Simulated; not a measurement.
# C15H15Br3MoN3: results and run times by method

C15H15Br3MoN3 has 37 atoms, and is taken here with a charge of +1 and with spin multiplicity 5, which need not be its ground state. A run at the PBE0-D4/def2-TZVP level (832 basis functions) needed 26 s, on one NVIDIA H100 GPU and 2 threads of an AMD EPYC 7R13 (Zen 3). Every run below took under a minute.

Neighbour distances include: Mo–Br 2.54 to 2.58 Å, Mo–N 2.20 to 2.22 Å, C–N 1.35 Å, C–C 1.39 to 1.40 Å. Single points, run with an electronic-structure code. Settings: def2-TZVP (832 functions); unrestricted; no search from other starts; density fitting; core potential. Each one ran with one NVIDIA H100 GPU and 2 threads of an AMD EPYC 7R13 (Zen 3).

| Method | Energy (hartree) | Wall time | Notes |
| --- | --- | --- | --- |
| PBE-D4 | −8533.77838 | 18 s | started from an earlier run |
| r²SCAN-D4 | −8535.38973 | 23 s | started from an earlier run |
| PBE0-D4 | −8534.04679 | 26 s |  |

No ratio to PBE-D4 is drawn for r²SCAN-D4 or PBE0-D4, because of different settings or a start from an earlier run.

The PBE0-D4 run was launched with `dft run in.yaml --threads 2 --pin off --events-out ev --progress --plain --max-ram 32768MiB --backend cuda --devices 0, --max-vram 18GiB`.

Times are wall-clock times, each measured once on a shared host, where other jobs can slow it. Other jobs may have used the GPU too. The times of the program are those of a development build of December 2026. The results hold for the settings shown, and need not be converged.
